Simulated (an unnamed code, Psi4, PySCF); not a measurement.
C6H10O2 at 17 levels of theory: results, times and hardware

C6H10O2 (SMILES CC(=O)C(C)C(C)=O) has 18 atoms, and is taken here as neutral and with spin multiplicity 1. A run at the CCSD(T)/def2-TZVPP level (388 basis functions) finished in 18 s in the unnamed code, on one NVIDIA H100 GPU and 2 threads of an AMD EPYC 7R13 (Zen 3).

Neighbour distances: C–O 1.20 to 1.21 Å, C–C 1.50 to 1.53 Å, C–H 1.09 to 1.10 Å. Single points, run with the unnamed code. Hardware for each run: one NVIDIA H100 GPU and 2 threads of an AMD EPYC 7R13 (Zen 3).

Method      Basis                       Energy (hartree)  Correlation energy (hartree)  HOMO–LUMO gap (eV)  Dipole (D)  Wall time  Notes
LDA         def2-TZVPP (388 functions)  −381.99323        –                             3.57                –           2.2 s
revPBE-D4   def2-TZVPP (388 functions)  −385.19027        –                             3.68                –           2.3 s
B97M-V      def2-TZVPP (388 functions)  −385.22615        –                             4.47                –           4.0 s
r²SCAN-D4   def2-TZVPP (388 functions)  −385.04786        –                             4.17                4.09        2.7 s      also forces
HSE06-D4    def2-TZVPP (388 functions)  −384.80263        –                             5.58                –           3.4 s
PBE0-D4     def2-TZVPP (388 functions)  −384.82448        –                             6.37                –           3.3 s
r²SCAN0-D4  def2-TZVPP (388 functions)  −385.00034        –                             6.70                –           2.1 s
B2PLYP      def2-TZVPP (388 functions)  −384.94575        –                             –                   –           3.4 s      8 frozen orbitals
MP2         def2-QZVPP (756 functions)  −384.49072        −1.56083                      –                   –           5.5 s      8 frozen orbitals
RPA@PBE     def2-TZVPP (388 functions)  −385.17100        −2.34520                      –                   –           4.9 s      8 frozen orbitals
CCSD(T)     def2-TZVPP (388 functions)  −384.48723        −1.57464                      –                   –           18 s       8 frozen orbitals

No ratio to LDA/def2-TZVPP is drawn for the higher levels, because of different settings or a GPU on a shared host.

Another geometry was used too. Neighbour distances: C–O 1.21 Å, C–C 1.50 to 1.53 Å, C–H 1.09 Å. Single points, run with Psi4 1.11. Settings: def2-TZVP (308 functions); density fitting.

Method   Energy (hartree)  Correlation energy (hartree)  HOMO–LUMO gap (eV)  Dipole (D)  Hardware                                             Notes
PBE      −384.78317        –                             3.36                1.40        1 thread, Intel Xeon Platinum 8259CL (Cascade Lake)
r²SCAN   −385.04316        –                             3.83                1.45        1 thread, AMD EPYC 7B13 (Zen 3)
HF       −382.90933        –                             14.05               1.70        1 thread, AMD EPYC 7R43 (Zen 3)
ωB97M-V  −385.10103        –                             10.60               1.49        1 thread, Intel Xeon Platinum 8259CL (Cascade Lake)
B2PLYP   −384.93620        –                             –                   –           1 thread, Intel Xeon Platinum 8375C (Ice Lake)       8 frozen orbitals; density fitting for correlation
MP2      −384.34455        −1.43522                      –                   –           1 thread, AMD EPYC 7R43 (Zen 3)                      8 frozen orbitals; density fitting for correlation

Another geometry was used too. Neighbour distances: C–O 1.20 to 1.21 Å, C–C 1.50 to 1.53 Å, C–H 1.09 Å. NMR calculations, computed with PySCF 2.14.0 (with in-house routines). Settings: density fitting. Each run used 1 thread of an Intel Xeon 6975P-C (Granite Rapids).

Method  Basis                     Mean C shielding (ppm)  Mean H shielding (ppm)  HOMO–LUMO gap (eV)  Notes
KT2     3-21G (92 functions)      129.1                   30.79                   3.60                continuum solvent, methanol; also field gradients and a triplet excitation
B97-2   pcSseg-1 (186 functions)  93.9                    29.70                   5.62

The CCSD(T)/def2-TZVPP run was launched with:
    dft run in.yaml --threads 2 --pin off --events-out ev --progress --plain --max-ram 20480MiB --backend cuda --devices 0, --max-vram 18GiB

Each time is the wall time of a single run on a host shared with other jobs, which makes it rough. Other jobs may have used the GPU too. The unnamed code was a development build of December 2026, and later builds may differ in speed. Unless noted, its times include a search for a lower state from other starts. Results belong to these settings; their convergence is not shown here.
